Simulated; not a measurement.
# Timings for C2H5FSZn: LDA, CCSD(T) and more

C2H5FSZn (SMILES [CH3][Zn][CH](F)S) has 10 atoms, and is taken here as neutral and with spin multiplicity 1. A run at the CCSD(T)/def2-TZVPP level (269 basis functions) took 3.3 min, on 4 threads of an Intel Xeon Platinum 8488C (Sapphire Rapids). Every run below took under five minutes.

Neighbour distances include: Zn–C 1.93 to 1.97 Å, C–S 1.79 Å, C–F 1.40 Å, S–H 1.34 Å. Single points, run with an electronic-structure code. Hardware for each run: 4 threads of an Intel Xeon Platinum 8488C (Sapphire Rapids).

| Method | Basis | Energy (hartree) | Correlation energy (hartree) | HOMO–LUMO gap (eV) | Dipole (D) | Wall time | Notes |
| --- | --- | --- | --- | --- | --- | --- | --- |
| LDA | def2-TZVPP (269 functions) | −2351.07967 | – | 4.36 | – | 1.5 s |  |
| BLYP-D4 | def2-TZVPP (269 functions) | −2356.76941 | – | 4.33 | – | 2.4 s |  |
| B97M-V | def2-TZVPP (269 functions) | −2356.22406 | – | 4.77 | – | 7.5 s |  |
| r²SCAN-D4 | def2-TZVPP (269 functions) | −2356.58991 | – | 4.96 | 2.15 | 4.7 s | also forces |
| CAM-B3LYP-D4 | def2-TZVPP (269 functions) | −2356.77835 | – | 8.47 | – | 4.7 s |  |
| HSE06-D4 | def2-TZVPP (269 functions) | −2356.12543 | – | 5.60 | – | 4.0 s |  |
| PBE0-D4 | def2-TZVPP (269 functions) | −2356.14362 | – | 6.36 | – | 4.4 s |  |
| PBE-QIDH | def2-TZVPP (269 functions) | −2355.77962 | – | – | – | 8.0 s | 17 frozen orbitals |
| MP2 | def2-QZVPP (491 functions) | −2354.91874 | −1.39058 | – | – | 22 s | 17 frozen orbitals |
| RPA@PBE | def2-TZVPP (269 functions) | −2355.28463 | −1.90482 | – | – | 5.0 s | 17 frozen orbitals |
| CCSD(T) | def2-TZVPP (269 functions) | −2354.79508 | −1.32777 | – | – | 3.3 min | 17 frozen orbitals |

On like hardware and at like settings, PBE-QIDH/def2-TZVPP took about 5.3 times as long as LDA/def2-TZVPP, RPA@PBE/def2-TZVPP about 3.3 times and CCSD(T)/def2-TZVPP about 130 times. No ratio to LDA/def2-TZVPP is drawn for r²SCAN-D4/def2-TZVPP or MP2/def2-QZVPP, since the runs differ in settings.

The CCSD(T)/def2-TZVPP run was launched with `dft run in.yaml --threads 4 --pin off --events-out ev --progress --plain --max-ram 10444MiB`.

Times are wall-clock times, each measured once on a host shared with other jobs, which makes it rough. The times of the program are those of a development build of December 2026. Unless noted, its times include a search for a lower state from other starts. The results hold for the settings shown, and need not be converged.
